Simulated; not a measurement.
# CH3BO: results and run times by method

CH3BO has 6 atoms, and is taken here as neutral and with spin multiplicity 1. A run at the CCSD(T)/def2-TZVPP level (135 basis functions) took 11 s, on 2 threads of an Arm Neoverse V1.

Neighbour distances: B–O 1.32 Å, B–C 1.38 Å, O–H 0.96 Å, C–H 1.08 Å. Single points, run with an electronic-structure code. Settings: def2-TZVPP (135 functions). Each one ran with 2 threads of an Arm Neoverse V1.

| Method | Energy (hartree) | Correlation energy (hartree) | HOMO–LUMO gap (eV) | Wall time | Notes |
| --- | --- | --- | --- | --- | --- |
| PBE-D4 | −139.85836 | – | – | 0.95 s |  |
| r²SCAN-D4 | −139.95260 | – | – | 1.9 s |  |
| B3LYP-D4 | −140.04682 | – | – | 1.2 s |  |
| PBE0-D4 | −139.86665 | – | 6.16 | 1.2 s |  |
| ωB97M-V | −139.97823 | – | – | 4.1 s |  |
| CCSD(T) | −139.74508 | −0.53271 | – | 11 s | 3 frozen orbitals |

On like hardware and at like settings, ωB97M-V took about 2.1 times as long as r²SCAN-D4, and CCSD(T) about 5.5 times.

The CCSD(T) run was launched with `dft run in.yaml --threads 2 --pin off --events-out ev --progress --plain --max-ram 4352MiB`.

Times are wall-clock times, each measured once on a host shared with other jobs, which makes it rough. The program was a development build of December 2026, and later builds may differ in speed. Unless noted, its times include a search for a lower state from other starts. Results belong to these settings; their convergence is not shown here.
